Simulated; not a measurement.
# The cost of calculations on TaMo

The system is a crystal of composition TaMo. A relaxation of cell and atoms at the r²SCAN level (2 atoms, 14×14×14 k mesh) took 35 s, on 1 thread of an Arm Neoverse V1.

Starting cell: 2 atoms, space group Pm-3m, edges of 3.210 Å, angles of 90°, 16.54 Å³ per atom. Relaxation of cell and atoms, run with an electronic-structure code. Settings: plane waves to 500 eV with PAW; a 14×14×14 k mesh; no spin polarisation. r²SCAN took 35 s on 1 thread of an Arm Neoverse V1. Result: relaxed volume 16.62 Å³/atom, no gap.

Another cell: 2 atoms, space group Pm-3m, edges of 3.195 Å, angles of 90°, 16.30 Å³ per atom. Single point with forces and stress, computed with an electronic-structure code. Settings: plane waves to 420 eV with PAW; a 6×6×6 k mesh; no spin polarisation. PBEsol took 0.46 s on 1 thread of an AMD EPYC 9R45 (Zen 5). Result: no gap, pressure 1.4 GPa.

The r²SCAN run was launched with `dft run input.yaml --threads 1 --pin off --max-ram 2560MiB --backend cpu --events-out ev --progress --plain --runs-dir out`.

Each time is the wall time of a single run on a host shared with other jobs, which makes it rough. The times of the program are those of a development build of December 2026. Results belong to these settings; their convergence is not shown here.
